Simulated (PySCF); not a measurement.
What CAM-B3LYP and PBE0 cost for AsH3ClF

AsH3ClF (SMILES Cl.F[AsH2]) has 6 atoms, and is taken here as neutral and with spin multiplicity 1. An NMR calculation at the PBE0/pcSseg-2 level (184 basis functions) took 22 s in PySCF, on 1 thread of an Arm Neoverse V1.

Neighbour distances: As–F 1.77 Å, As–H 1.53 Å, Cl–H 1.29 Å. No bond of normal length joins AsH2F and HCl, which come within 1.92 Å. TDDFT calculation with polarisability, computed with PySCF 2.14.0 (with in-house routines). Settings: def2-TZVPD (167 functions); density fitting. CAM-B3LYP (6 singlets and 2 triplets) took 20 s on 1 thread of an Arm Neoverse V1. Result: lowest singlet excitation 5.30 eV, HOMO–LUMO gap 9.15 eV.

The geometry is the same as above. NMR calculation with field gradients, computed with PySCF 2.14.0 (with in-house routines). Settings: pcSseg-2 (184 functions); density fitting. PBE0 took 22 s on 1 thread of an Arm Neoverse V1. Result: mean H shielding 25.41 ppm, HOMO–LUMO gap 6.82 eV.

Times are wall-clock times, each measured once on a shared host, where other jobs can slow it. The results hold for the settings shown, and need not be converged.
